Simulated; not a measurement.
C4H8GeO2 at 3 levels of theory: results, times and hardware

C4H8GeO2 (SMILES C=C([CH2][GeH3])C(=O)O) has 15 atoms, and is taken here as neutral and with spin multiplicity 1. A run at the CCSD(T)/def2-SVP level (156 basis functions) needed 57 s, on 4 threads of an Arm Neoverse V1. Every run below took under a minute.

Neighbour distances include: Ge–C 1.98 Å, C–O 1.21 to 1.34 Å, C–C 1.34 to 1.49 Å, Ge–H 1.54 to 1.55 Å. Single points, run with an electronic-structure code. Each run used 4 threads of an Arm Neoverse V1.

Method   Basis                       Energy (hartree)  Correlation energy (hartree)  Wall time  Notes
MP2      def2-TZVPP (346 functions)  −2382.71869       −1.37763                      14 s       15 frozen orbitals
CCSD(T)  def2-SVP (156 functions)    −2381.94325       −1.22002                      57 s       15 frozen orbitals

No ratio is drawn from the two times, since the runs differ in settings.

Another geometry was used too. Neighbour distances include: Ge–C 1.99 Å, C–O 1.21 to 1.33 Å, C–C 1.33 to 1.48 Å, Ge–H 1.49 to 1.51 Å. Single point, run with an electronic-structure code. Settings: def2-SVP (156 functions); no search from other starts. r²SCAN-D4 took 2.4 s on 4 threads of an Arm Neoverse V1. Result: energy −2384.01836 hartree.

The CCSD(T)/def2-SVP run was launched with:
    dft run input.yaml --threads 4 --pin off --max-ram 7830MiB --events-out events.jsonl --progress --plain --runs-dir runs

Times are wall-clock times, each measured once on a shared host, where other jobs can slow it. The program was a development build of December 2026, and later builds may differ in speed. Unless noted, its times include a search for a lower state from other starts. Results belong to these settings; their convergence is not shown here.
